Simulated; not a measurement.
How long does CCSD(T) take for CH2SeSi?

CH2SeSi has 5 atoms, and is taken here as neutral and with spin multiplicity 1. A run at the CCSD(T)/def2-TZVPP level (149 basis functions) needed 10 s, on 2 threads of an AMD EPYC 9R45 (Zen 5). Every run below took under a minute.

Neighbour distances: Si–Se 2.54 Å, C–Se 1.68 Å, Si–H 1.52 Å. Single points, run with an electronic-structure code. Settings: def2-TZVPP (149 functions). Hardware for each run: 2 threads of an AMD EPYC 9R45 (Zen 5).

Method     Energy (hartree)  Correlation energy (hartree)  HOMO–LUMO gap (eV)  Wall time  Notes
PBE-D4     −2729.64531       –                             –                   0.55 s
r²SCAN-D4  −2730.13021       –                             –                   1.2 s
B3LYP-D4   −2730.25916       –                             –                   0.85 s
PBE0-D4    −2729.73487       –                             3.26                0.85 s
ωB97M-V    −2730.01719       –                             –                   2.3 s
CCSD(T)    −2728.23052       −0.59511                      –                   10 s       15 frozen orbitals

On like hardware and at like settings, ωB97M-V took about 1.8 times as long as r²SCAN-D4, and CCSD(T) about 8.0 times. No ratio to r²SCAN-D4 is drawn for B3LYP-D4 or PBE0-D4, because of a very short run.

The CCSD(T) run was launched with:
    dft run in.yaml --threads 2 --pin off --events-out ev --progress --plain --max-ram 4352MiB

Times are wall-clock times, each measured once on a host shared with other jobs, which makes it rough. The times of the program are those of a development build of December 2026. Unless noted, its times include a search for a lower state from other starts. The results hold for the settings shown, and need not be converged.
